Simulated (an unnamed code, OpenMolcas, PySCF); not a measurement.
# CS2: results and run times by method

CS2 has 3 atoms, and is taken here with a charge of +1 and with spin multiplicity 2. A run at the CCSD(T)/def2-TZVPP level (115 basis functions) needed 14 s in the unnamed code, on 1 thread of an Intel Xeon Platinum 8259CL (Cascade Lake).

Neighbour distances: C–S 1.56 Å. Single points, run with the unnamed code. Settings: def2-TZVPP (115 functions); unrestricted. Each run used 1 thread of an Intel Xeon Platinum 8259CL (Cascade Lake).

| Method | Energy (hartree) | Correlation energy (hartree) | Wall time | Notes |
| --- | --- | --- | --- | --- |
| BLYP | −834.17314 | – | 3.6 s |  |
| PBE | −833.78622 | – | 3.6 s |  |
| r²SCAN | −834.09064 | – | 6.6 s |  |
| HF | −832.63816 | – | 6.3 s |  |
| B3LYP | −834.19698 | – | 5.7 s |  |
| PBE0-D4 | −833.83848 | – | 3.9 s |  |
| ωB97M-V | −834.10833 | – | 9.3 s |  |
| B2PLYP | −833.88182 | – | 4.8 s | 11 frozen orbitals |
| MP2 | −833.06117 | −0.42300 | 4.8 s | 11 frozen orbitals |
| RPA@PBE | −833.33823 | −0.75358 | 6.6 s | 11 frozen orbitals |
| CCSD(T) | −833.13388 | −0.49571 | 14 s | 11 frozen orbitals |

No ratio to PBE is drawn for the higher levels, because of different settings or searches for a lower state. ⟨S²⟩ of the unrestricted determinant reaches 1.05, against 0.75 for a pure spin state. MP2 gives 85 % of the correlation energy of CCSD(T).

Another geometry was used too. Neighbour distances: C–S 1.55 Å. Single points, run with PySCF 2.14.0. Settings: STO-3G (23 functions); unrestricted. Hardware for each run: 1 thread of an Arm Neoverse V1.

| Method | Energy (hartree) | Correlation energy (hartree) | Notes |
| --- | --- | --- | --- |
| PBE | −824.53471 | – |  |
| r²SCAN | −824.89709 | – |  |
| B3LYP | −824.93072 | – |  |
| B2PLYP | −824.58354 | – | 11 frozen orbitals |
| MP2 | −823.65055 | −0.12032 | 11 frozen orbitals |
| CISD | −823.66845 | −0.13823 | 11 frozen orbitals |
| CCSD(T) | −823.68870 | −0.15847 | 11 frozen orbitals |
| CCSDT | −823.68984 | −0.15962 | 11 frozen orbitals |

⟨S²⟩ of the unrestricted determinant reaches 1.10, against 0.75 for a pure spin state. CCSDT lies 1.14 millihartree below CCSD(T). The T1 diagnostic reaches 0.051, so coupled cluster is less dependable here than usual.

The geometry is the same as just above. Single points, run with OpenMolcas 26.06. Settings: STO-3G (23 functions). Each one ran with 1 thread of an Intel Xeon 6975P-C (Granite Rapids).

| Method | Energy (hartree) | Notes |
| --- | --- | --- |
| PBE | −824.53471 | unrestricted |
| r²SCAN | −824.89714 | unrestricted |
| HF | −823.53023 | unrestricted |
| PBE0 | −824.63553 | unrestricted |
| CCSD | −823.68180 | 11 frozen orbitals; restricted open-shell |

⟨S²⟩ of the unrestricted determinant reaches 1.10, against 0.75 for a pure spin state.

The CCSD(T)/def2-TZVPP run was launched with `dft run in.yaml --threads 1 --pin off --max-ram 3480MiB --events-out events.jsonl --progress --plain --runs-dir runs`.

Each time is the wall time of a single run on a host shared with other jobs, which makes it rough. The unnamed code was a development build of December 2026, and later builds may differ in speed. Unless noted, its times include a search for a lower state from other starts. Results belong to these settings; their convergence is not shown here.
